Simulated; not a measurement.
How long does RPA@PBE take for Rb2Pb2Br6?

Rb2Pb2Br6 has 10 atoms, and is taken here as neutral and with spin multiplicity 1. A run at the RPA@PBE/def2-SVP level (292 basis functions) needed 71 s, on 6 threads of an AMD EPYC, building on an earlier run.

Neighbour distances: Rb–Pb 4.12 to 4.53 Å, Pb–Br 2.84 to 3.15 Å, Rb–Rb 5.38 Å, Rb–Br 3.24 to 3.60 Å. Single points, run with an electronic-structure code. Settings: def2-SVP (292 functions); no search from other starts; core potential; started from an earlier run. Hardware for each run: 6 threads of an AMD EPYC.

Method     Energy (hartree)  Correlation energy (hartree)  HOMO–LUMO gap (eV)  Dipole (D)  Wall time  Notes
PBE-D4     −15875.33981      –                             3.29                –           20 s
r²SCAN-D4  −15877.76498      –                             3.73                –           41 s
PBE0-D4    −15875.81442      –                             4.93                9.31        62 s       also forces
MP2        −15866.15275      −1.70066                      –                   –           62 s       62 frozen orbitals
RPA@PBE    −15866.79668      −2.45806                      –                   –           71 s       62 frozen orbitals

No ratio to PBE-D4 is drawn for the higher levels, because of different settings or a start from an earlier run.

The RPA@PBE run was launched with:
    dft run in.yaml --threads 6 --pin off --events-out ev --progress --plain --max-ram 7833MiB

Each time is the wall time of a single run on a shared host, where other jobs can slow it. The times of the program are those of a development build of December 2026. The results hold for the settings shown, and need not be converged.
